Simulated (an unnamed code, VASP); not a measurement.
# Timings for Zn4Te3O: PBE, HSE06 and more

The system is a crystal of composition Zn4Te3O. A run at the HSE06 level (8 atoms, 4×4×4 k mesh) finished in 1.9 min in the unnamed code, on one NVIDIA H100 GPU and 2 threads of an AMD EPYC 7R13 (Zen 3).

Cell: 8 atoms, space group P-43m, edges of 5.724 Å, angles of 90°, 23.45 Å³ per atom. Single points with forces, stress and bands on a path, computed with the unnamed code. Settings: a 4×4×4 k mesh; no spin polarisation.

| Method | Basis | Gap (eV) | Pressure (GPa) | Largest force (eV/Å) | Wall time | Hardware |
| --- | --- | --- | --- | --- | --- | --- |
| PBE | PAW, 420 eV | none | 2.0 | 0.035 | 16 s | 2 threads, AMD EPYC 7R13 (Zen 3) |
| r²SCAN | PAW, 500 eV | none | 0.0 | 0.005 | 9.8 s | 2 threads, AMD EPYC 7R13 (Zen 3) |
| HSE06 | PAW, 420 eV | 0.29 | 0.7 | 0.007 | 1.9 min | 1 × NVIDIA H100 + 2 threads, AMD EPYC 7R13 (Zen 3) |

No ratio to PBE is drawn for r²SCAN or HSE06, since the runs differ in hardware or settings. HSE06 gives a gap of 0.29 eV where PBE gives none.

Starting cell: 8 atoms, space group P-43m, edges of 5.790 Å, angles of 90°, 24.26 Å³ per atom. Relaxation of cell and atoms, run with VASP 6.6.1. Settings: plane waves to 660 eV with PAW (O, Te, Zn); a 4×4×4 k mesh; no spin polarisation; r²SCAN. Result: relaxed volume 23.44 Å³/atom, no gap.

r²SCAN includes a first relaxation with PBE.

Each step of the r²SCAN (VASP) run was launched with `mpirun -np 1 vasp_std > vasp.out`.

Each time is the wall time of a single run on a shared host, where other jobs can slow it. Other jobs may have used the GPU too. The times of the unnamed code are those of a development build of December 2026. Gaps are read on the k mesh, which can miss the band edges. The results hold for the settings shown, and need not be converged.
